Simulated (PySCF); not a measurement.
# The cost of calculations on C7H7BrS

C7H7BrS (SMILES CSc1ccc(Br)cc1) has 16 atoms, and is taken here as neutral and with spin multiplicity 1. A run at the PBE0/def2-SVPD level (264 basis functions) took 65 s in PySCF, on 1 thread of an Intel Xeon at 2.5 GHz. Every run below took under five minutes.

Neighbour distances: C–Br 1.89 Å, C–S 1.76 to 1.80 Å, C–C 1.39 to 1.40 Å, C–H 1.09 to 1.10 Å. NMR calculation with field gradients, run with PySCF 2.14.0 (with in-house routines). Settings: pcSseg-1 (219 functions); density fitting; continuum solvent, chloroform. WP04 took 1.7 min on 1 thread of an Intel Xeon at 2.5 GHz. Result: mean C shielding 51.7 ppm, mean H shielding 26.50 ppm, HOMO–LUMO gap 4.71 eV.

The geometry is the same as above. Single point, computed with PySCF 2.14.0 (with in-house routines). Settings: def2-SVPD (264 functions); density fitting; continuum solvent, chloroform. PBE0 took 65 s on 1 thread of an Intel Xeon at 2.5 GHz. Result: energy −3241.94170 hartree, HOMO–LUMO gap 5.48 eV, dipole 2.93 D.

Each time is the wall time of a single run on a host shared with other jobs, which makes it rough. The results hold for the settings shown, and need not be converged.
